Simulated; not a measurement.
# What r²SCAN and CCSD(T) cost for C3H4ClFNa

C3H4ClFNa has 10 atoms, and is taken here with a charge of +1 and with spin multiplicity 1. A run at the CCSD(T)/def2-SVP level (109 basis functions) finished in 16 s, on 2 threads of an Arm Neoverse V1. Every run below took under a minute.

Neighbour distances include: Na–Cl 2.79 Å, C–Cl 1.80 Å, Na–F 2.18 Å, C–F 1.45 Å. Single points, computed with an electronic-structure code. Each run used 2 threads of an Arm Neoverse V1.
- MP2 (def2-TZVPP, 254 functions; 10 frozen orbitals): 9.0 s; energy −837.73581 hartree, correlation energy −1.08878 hartree
- CCSD(T) (def2-SVP, 109 functions; 10 frozen orbitals): 16 s; energy −836.97325 hartree, correlation energy −0.79051 hartree

No cost ratio is given, since the runs differ in settings.

Another geometry was used too. Neighbour distances include: Na–Cl 2.57 Å, C–Cl 1.73 Å, Na–F 2.02 Å, C–F 1.40 Å. Single point, computed with an electronic-structure code. Settings: def2-SVP (109 functions); no search from other starts. r²SCAN-D4 took 2.8 s on 2 threads of an Arm Neoverse V1. Result: energy −838.32605 hartree.

The CCSD(T)/def2-SVP run was launched with `dft run input.yaml --threads 2 --pin off --max-ram 4350MiB --events-out events.jsonl --progress --plain --runs-dir runs`.

Each time is the wall time of a single run on a shared host, where other jobs can slow it. The program was a development build of December 2026, and later builds may differ in speed. Unless noted, its times include a search for a lower state from other starts. The results hold for the settings shown, and need not be converged.
